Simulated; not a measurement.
# Timings for Zn8Te7Cl2: PBE, PBE0 and more

Zn8Te7Cl2 has 17 atoms, and is taken here with a charge of −1 and with spin multiplicity 2. A run at the PBE0-D4/def2-SVP level (466 basis functions) took 16 s, on one NVIDIA H100 GPU and 2 threads of an AMD EPYC 7R13 (Zen 3). Every run below took under a minute.

Neighbour distances: Zn–Te 2.49 to 2.84 Å, Zn–Zn 2.72 to 2.96 Å, Zn–Cl 2.29 to 2.43 Å. Single points, computed with an electronic-structure code. Settings: def2-SVP (466 functions); unrestricted; no search from other starts; density fitting; core potential. Each run used one NVIDIA H100 GPU and 2 threads of an AMD EPYC 7R13 (Zen 3).

| Method | Energy (hartree) | Wall time | Notes |
| --- | --- | --- | --- |
| BLYP-D4 | −17030.52136 | 11 s | started from an earlier run |
| PBE-D4 | −17027.70309 | 10 s | started from an earlier run |
| PBE0-D4 | −17028.13796 | 16 s |  |

No ratio to PBE-D4 is drawn for PBE0-D4, since the runs differ in settings. The highest filled level lies above zero in at least one run, where the extra charge is then held only by the finite basis.

The PBE0-D4 run was launched with `dft run in.yaml --threads 2 --pin off --events-out ev --progress --plain --max-ram 32768MiB --backend cuda --devices 0, --max-vram 18GiB`.

Times are wall-clock times, each measured once on a host shared with other jobs, which makes it rough. Other jobs may have used the GPU too. The times of the program are those of a development build of December 2026. The results hold for the settings shown, and need not be converged.
